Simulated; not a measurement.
# Timings for CH3NOSi: LDA, CCSD(T) and more

CH3NOSi has 7 atoms, and is taken here as neutral and with spin multiplicity 1. A run at the CCSD(T)/def2-TZVPP level (177 basis functions) needed 37 s, on 2 threads of an Arm Neoverse V2.

Neighbour distances include: Si–O 1.72 Å, Si–N 1.76 Å, Si–C 2.04 Å, C–O 1.37 Å. Single points, run with an electronic-structure code. Hardware for each run: 2 threads of an Arm Neoverse V2.

| Method | Basis | Energy (hartree) | Correlation energy (hartree) | HOMO–LUMO gap (eV) | Dipole (D) | Wall time | Notes |
| --- | --- | --- | --- | --- | --- | --- | --- |
| LDA | def2-TZVPP (177 functions) | −456.96579 | – | 4.95 | – | 0.95 s |  |
| revPBE-D4 | def2-TZVPP (177 functions) | −459.36769 | – | 5.11 | – | 1.6 s |  |
| B97M-V | def2-TZVPP (177 functions) | −459.35794 | – | 5.76 | – | 8.0 s |  |
| r²SCAN-D4 | def2-TZVPP (177 functions) | −459.34913 | – | 5.65 | 1.22 | 4.4 s | also forces |
| HSE06-D4 | def2-TZVPP (177 functions) | −459.13927 | – | 6.72 | – | 2.4 s |  |
| PBE0-D4 | def2-TZVPP (177 functions) | −459.15407 | – | 7.51 | – | 2.2 s |  |
| r²SCANh-D4 | def2-TZVPP (177 functions) | −459.33656 | – | 6.63 | – | 4.1 s |  |
| B2PLYP | def2-TZVPP (177 functions) | −459.22185 | – | – | – | 4.1 s | 8 frozen orbitals |
| MP2 | def2-QZVPP (331 functions) | −458.71858 | −0.75122 | – | – | 13 s | 8 frozen orbitals |
| RPA@PBE | def2-TZVPP (177 functions) | −459.01508 | −1.11905 | – | – | 3.9 s | 8 frozen orbitals |
| CCSD(T) | def2-TZVPP (177 functions) | −458.69962 | −0.74958 | – | – | 37 s | 8 frozen orbitals |

With matching settings and hardware, B2PLYP/def2-TZVPP took about 2.5 times as long as revPBE-D4/def2-TZVPP, RPA@PBE/def2-TZVPP about 2.4 times and CCSD(T)/def2-TZVPP about 22 times. No ratio to revPBE-D4/def2-TZVPP is drawn for r²SCAN-D4/def2-TZVPP or MP2/def2-QZVPP, since the runs differ in settings.

The CCSD(T)/def2-TZVPP run was launched with `dft run in.yaml --threads 2 --pin off --events-out ev --progress --plain --max-ram 4352MiB`.

Each time is the wall time of a single run on a host shared with other jobs, which makes it rough. The program was a development build of December 2026, and later builds may differ in speed. Unless noted, its times include a search for a lower state from other starts. The results hold for the settings shown, and need not be converged.
